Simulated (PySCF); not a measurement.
# C6H9F3Si: results and run times by method

C6H9F3Si (SMILES C=CC(=CC)C(F)(F)[SiH2]F) has 19 atoms, and is taken here as neutral and with spin multiplicity 1. An NMR calculation at the B3LYP/6-31G* level (162 basis functions) finished in 21 s in PySCF, on 1 thread of an Intel Xeon 6975P-C (Granite Rapids).

Neighbour distances include: Si–F 1.61 Å, Si–C 1.94 Å, C–F 1.38 to 1.39 Å, C–C 1.33 to 1.51 Å. NMR calculations, computed with PySCF 2.14.0 (with in-house routines). Settings: 6-31G* (162 functions); density fitting. Hardware for each run: 1 thread of an Intel Xeon 6975P-C (Granite Rapids).

| Method | Mean C shielding (ppm) | Mean H shielding (ppm) | HOMO–LUMO gap (eV) | Wall time |
| --- | --- | --- | --- | --- |
| KT2 | 94.1 | 27.93 | 3.99 | 41 s |
| B3LYP | 86.3 | 28.06 | 5.54 | 21 s |

With matching settings and hardware, B3LYP took about 0.50 times as long as KT2. A ratio under one can come from fewer iterations or a quieter host.

Each time is the wall time of a single run on a host shared with other jobs, which makes it rough. Results belong to these settings; their convergence is not shown here.
